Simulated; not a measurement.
# What PBE and CCSD(T) cost for CH5ClSiTe

CH5ClSiTe (SMILES [SiH3]C(Cl)[TeH]) has 9 atoms, and is taken here as neutral and with spin multiplicity 1. A run at the CCSD(T)/def2-TZVPP level (235 basis functions) finished in 2.7 min, on 4 threads of an Arm Neoverse V1. Every run below took under five minutes.

Neighbour distances include: C–Te 2.15 Å, C–Cl 1.79 Å, Si–C 1.89 Å, Te–H 1.66 Å. Single points, computed with an electronic-structure code. Settings: core potential. Each run used 4 threads of an Arm Neoverse V1.

| Method | Basis | Energy (hartree) | Correlation energy (hartree) | HOMO–LUMO gap (eV) | Dipole (D) | Wall time | Notes |
| --- | --- | --- | --- | --- | --- | --- | --- |
| PBE-D4 | def2-TZVPP (235 functions) | −1058.45397 | – | 3.36 | 1.17 | 2.6 s | also forces |
| r²SCAN-D4 | def2-TZVPP (235 functions) | −1058.87331 | – | 3.77 | 1.25 | 6.0 s | also forces |
| B3LYP-D4 | def2-TZVPP (235 functions) | −1058.99470 | – | 4.79 | 1.28 | 5.5 s | also forces |
| PBE0-D4 | def2-TZVPP (235 functions) | −1058.54382 | – | 5.22 | – | 3.4 s |  |
| ωB97X-V | def2-TZVPP (235 functions) | −1058.71019 | – | 9.45 | – | 9.0 s |  |
| B2PLYP | def2-TZVPP (235 functions) | −1058.38100 | – | – | – | 6.0 s | 15 frozen orbitals |
| MP2 | def2-QZVPP (429 functions) | −1057.41702 | −1.16325 | – | – | 19 s | 15 frozen orbitals |
| CCSD(T) | def2-TZVPP (235 functions) | −1057.24733 | −1.01934 | – | – | 2.7 min | 15 frozen orbitals |

At the same numerical settings on the same kind of machine, r²SCAN-D4/def2-TZVPP took about 2.3 times as long as PBE-D4/def2-TZVPP, and B3LYP-D4/def2-TZVPP about 2.1 times. No ratio to PBE-D4/def2-TZVPP is drawn for the other higher levels, since the runs differ in settings.

The CCSD(T)/def2-TZVPP run was launched with `dft run in.yaml --threads 4 --pin off --events-out ev --progress --plain --max-ram 10444MiB`.

Times are wall-clock times, each measured once on a host shared with other jobs, which makes it rough. The times of the program are those of a development build of December 2026. Unless noted, its times include a search for a lower state from other starts. Results belong to these settings; their convergence is not shown here.
